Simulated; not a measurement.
# C2H4O3 at 2 levels of theory: results, times and hardware

C2H4O3 has 9 atoms, and is taken here with a charge of +1 and with spin multiplicity 2. A run at the r²SCANh-D4/aug-cc-pVDZ level (151 basis functions) needed 12 s, on 4 threads of an AMD EPYC 9R14 (Zen 4). Every run below took under a minute.

Neighbour distances: C–O 1.20 to 1.42 Å, O–H 0.96 Å, C–H 1.09 Å. Single points, computed with an electronic-structure code. Settings: unrestricted. Hardware for each run: 4 threads of an AMD EPYC 9R14 (Zen 4).
- LC-ωPBE (STO-3G, 29 functions): 0.95 s; energy −299.69339 hartree
- r²SCANh-D4 (aug-cc-pVDZ, 151 functions): 12 s; energy −303.77964 hartree

No ratio is drawn from the two times, since the runs differ in settings.

The r²SCANh-D4/aug-cc-pVDZ run was launched with `dft run in.yaml --threads 4 --pin off --events-out ev --progress --plain --max-ram 10444MiB`.

Each time is the wall time of a single run on a shared host, where other jobs can slow it. The times of the program are those of a development build of December 2026. Unless noted, its times include a search for a lower state from other starts. Results belong to these settings; their convergence is not shown here.
